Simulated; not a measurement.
# BSiH5OCl2 at 12 levels of theory: results, times and hardware

BSiH5OCl2 has 10 atoms, and is taken here as neutral and with spin multiplicity 1. A run at the CCSD(T)/def2-TZVPP level (258 basis functions) finished in 21 s, on 8 threads of an Intel Xeon 6975P-C (Granite Rapids). Every run below took under a minute.

Neighbour distances: B–Cl 1.74 to 1.76 Å, B–O 1.34 Å, Si–H 1.48 to 1.49 Å, O–H 0.96 Å. No bond of normal length joins BHOCl2 and SiH4, which come within 2.72 Å. The geometry need not be a minimum. Single points, computed with an electronic-structure code. Each run used 8 threads of an Intel Xeon 6975P-C (Granite Rapids).

| Method | Basis | Energy (hartree) | Correlation energy (hartree) | HOMO–LUMO gap (eV) | Wall time | Notes |
| --- | --- | --- | --- | --- | --- | --- |
| BLYP-D4 | def2-TZVPP (258 functions) | −1313.14966 | – | – | 0.75 s |  |
| PBE-D4 | def2-TZVPP (258 functions) | −1312.52482 | – | – | 0.85 s |  |
| B97M-V | def2-TZVPP (258 functions) | −1312.85405 | – | – | 2.1 s |  |
| r²SCAN-D4 | def2-TZVPP (258 functions) | −1313.03507 | – | – | 1.3 s |  |
| HF | STO-3G (42 functions) | −1296.00453 | – | – | 0.10 s |  |
| B3LYP-D4 | def2-TZVPP (258 functions) | −1313.24960 | – | – | 1.1 s |  |
| PBE0-D4 | def2-TZVPP (258 functions) | −1312.63673 | – | 8.66 | 1.2 s |  |
| ωB97M-V | def2-TZVPP (258 functions) | −1313.06523 | – | – | 2.4 s |  |
| PBE-QIDH | def2-TZVPP (258 functions) | −1312.36798 | – | – | 2.0 s | 17 frozen orbitals |
| MP2 | def2-QZVPP (474 functions) | −1311.57277 | −0.93378 | – | 6.5 s | 17 frozen orbitals |
| RPA@PBE | def2-TZVPP (258 functions) | −1311.98435 | −1.44856 | – | 1.7 s | 17 frozen orbitals |
| CCSD(T) | def2-TZVPP (258 functions) | −1311.55669 | −0.95687 | – | 21 s | 17 frozen orbitals |

With matching settings and hardware, PBE-QIDH/def2-TZVPP took about as long as B97M-V/def2-TZVPP, RPA@PBE/def2-TZVPP about 0.83 times as long and CCSD(T)/def2-TZVPP about 10 times as long. A ratio under one can come from fewer iterations or a quieter host. No ratio to B97M-V/def2-TZVPP is drawn for MP2/def2-QZVPP, since the runs differ in settings.

The CCSD(T)/def2-TZVPP run was launched with `dft run in.yaml --threads 8 --pin off --events-out ev --progress --plain --max-ram 19148MiB`.

Each time is the wall time of a single run on a host shared with other jobs, which makes it rough. The times of the program are those of a development build of December 2026. Unless noted, its times include a search for a lower state from other starts. The results hold for the settings shown, and need not be converged.
